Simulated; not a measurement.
# The cost of calculations on Si2H4SCl2

Si2H4SCl2 (SMILES [SiH3]S[SiH](Cl)Cl) has 9 atoms, and is taken here as neutral and with spin multiplicity 1. A run at the CCSD(T)/def2-TZVPP level (266 basis functions) took 2.5 min, on 4 threads of an Arm Neoverse V2. Every run below took under five minutes.

Neighbour distances: Si–Cl 2.04 Å, Si–S 2.11 to 2.15 Å, Si–H 1.47 to 1.48 Å. Single points, run with an electronic-structure code. Each one ran with 4 threads of an Arm Neoverse V2.

| Method | Basis | Energy (hartree) | Correlation energy (hartree) | HOMO–LUMO gap (eV) | Dipole (D) | Wall time | Notes |
| --- | --- | --- | --- | --- | --- | --- | --- |
| PBE-D4 | def2-TZVPP (266 functions) | −1899.35812 | – | 5.47 | 0.76 | 3.0 s | also forces |
| r²SCAN-D4 | def2-TZVPP (266 functions) | −1900.06552 | – | 6.10 | 0.78 | 6.5 s | also forces |
| B3LYP-D4 | def2-TZVPP (266 functions) | −1900.30678 | – | 7.15 | 0.78 | 7.0 s | also forces |
| PBE0-D4 | def2-TZVPP (266 functions) | −1899.52533 | – | 7.61 | – | 4.7 s |  |
| ωB97X-V | def2-TZVPP (266 functions) | −1899.91482 | – | 12.07 | – | 10 s |  |
| B2PLYP | def2-TZVPP (266 functions) | −1899.56983 | – | – | – | 6.5 s | 25 frozen orbitals |
| MP2 | def2-QZVPP (470 functions) | −1897.87629 | −0.87307 | – | – | 24 s | 25 frozen orbitals |
| CCSD(T) | def2-TZVPP (266 functions) | −1897.85567 | −0.90714 | – | – | 2.5 min | 25 frozen orbitals |

At the same numerical settings on the same kind of machine, r²SCAN-D4/def2-TZVPP took about 2.2 times as long as PBE-D4/def2-TZVPP, and B3LYP-D4/def2-TZVPP about 2.4 times. No ratio to PBE-D4/def2-TZVPP is drawn for the other higher levels, since the runs differ in settings.

The CCSD(T)/def2-TZVPP run was launched with `dft run in.yaml --threads 4 --pin off --events-out ev --progress --plain --max-ram 10444MiB`.

Times are wall-clock times, each measured once on a shared host, where other jobs can slow it. The program was a development build of December 2026, and later builds may differ in speed. Unless noted, its times include a search for a lower state from other starts. Results belong to these settings; their convergence is not shown here.
